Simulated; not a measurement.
# How long does PBE0 take for CH4FNOSn?

CH4FNOSn has 9 atoms, and is taken here as neutral and with spin multiplicity 1. A geometry optimisation at the PBE0-D4/def2-SVP level (102 basis functions) needed 54 s, on 1 thread of an Arm Neoverse V2.

Neighbour distances at the start include: Sn–F 1.96 Å, Sn–O 2.04 Å, Sn–N 2.07 Å, Sn–C 2.54 Å. Geometry optimisations, computed with an electronic-structure code. Settings: def2-SVP (102 functions); core potential. Each run used 1 thread of an Arm Neoverse V2.
- PBE-D4: 12 s; energy −484.12295 hartree, dipole 3.81 D
- PBE0-D4: 54 s; energy −484.13120 hartree, dipole 4.04 D

No cost ratio is given, because of possibly different numbers of steps.

The PBE0-D4 run was launched with `dft run input.yaml --threads 1 --pin off --max-ram 2560MiB --backend cpu --events-out ev --progress --plain --runs-dir out`.

Times are wall-clock times, each measured once on a shared host, where other jobs can slow it. The program was a development build of December 2026, and later builds may differ in speed. Unless noted, its times include a search for a lower state from other starts. The results hold for the settings shown, and need not be converged.
